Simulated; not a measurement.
# CH2AlO at 6 levels of theory: results, times and hardware

CH2AlO has 5 atoms, and is taken here as neutral and with spin multiplicity 2. A run at the CCSD(T)/def2-TZVPP level (132 basis functions) took 13 s, on 2 threads of an Arm Neoverse V1.

Neighbour distances: Al–C 1.93 Å, C–O 1.15 Å, Al–H 1.57 Å. Single points, run with an electronic-structure code. Settings: def2-TZVPP (132 functions); unrestricted. Hardware for each run: 2 threads of an Arm Neoverse V1.

| Method | Energy (hartree) | Correlation energy (hartree) | Wall time | Notes |
| --- | --- | --- | --- | --- |
| PBE-D4 | −356.70033 | – | 3.4 s |  |
| r²SCAN-D4 | −356.87724 | – | 8.0 s |  |
| B3LYP-D4 | −356.99375 | – | 2.7 s |  |
| PBE0-D4 | −356.71808 | – | 2.5 s |  |
| ωB97M-V | −356.90642 | – | 11 s |  |
| CCSD(T) | −356.30798 | −0.48015 | 13 s | 7 frozen orbitals |

No ratio to PBE-D4 is drawn for the higher levels, because of different settings or searches for a lower state.

The CCSD(T) run was launched with `dft run in.yaml --threads 2 --pin off --events-out ev --progress --plain --max-ram 4352MiB`.

Times are wall-clock times, each measured once on a shared host, where other jobs can slow it. The program was a development build of December 2026, and later builds may differ in speed. Unless noted, its times include a search for a lower state from other starts. The results hold for the settings shown, and need not be converged.
